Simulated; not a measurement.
# AlSi2H4F2: results and run times by method

AlSi2H4F2 has 9 atoms, and is taken here with a charge of +1 and with spin multiplicity 1. A run at the CCSD(T)/def2-SVP level (102 basis functions) took 5.4 s, on 2 threads of an Intel Xeon Platinum 8259CL (Cascade Lake). Every run below took under a minute.

Neighbour distances include: Si–Si 2.38 Å, Al–Si 2.45 Å, Si–F 1.85 Å, Al–F 1.65 to 1.87 Å. Single points, computed with an electronic-structure code. Hardware for each run: 2 threads of an Intel Xeon Platinum 8259CL (Cascade Lake).

| Method | Basis | Energy (hartree) | Correlation energy (hartree) | HOMO–LUMO gap (eV) | Wall time | Notes |
| --- | --- | --- | --- | --- | --- | --- |
| PBE0 | def2-TZVPD (245 functions) | −1022.93545 | – | 6.34 | 14 s | also forces |
| MP2 | def2-TZVPP (244 functions) | −1021.79135 | −0.79508 | – | 6.3 s | 17 frozen orbitals |
| CCSD(T) | def2-SVP (102 functions) | −1021.11838 | −0.66869 | – | 5.4 s | 17 frozen orbitals |

No ratio to PBE0/def2-TZVPD is drawn for MP2/def2-TZVPP or CCSD(T)/def2-SVP, since the runs differ in settings.

The CCSD(T)/def2-SVP run was launched with `dft run input.yaml --threads 2 --pin off --max-ram 4350MiB --events-out events.jsonl --progress --plain --runs-dir runs`.

Each time is the wall time of a single run on a host shared with other jobs, which makes it rough. The times of the program are those of a development build of December 2026. Unless noted, its times include a search for a lower state from other starts. The results hold for the settings shown, and need not be converged.
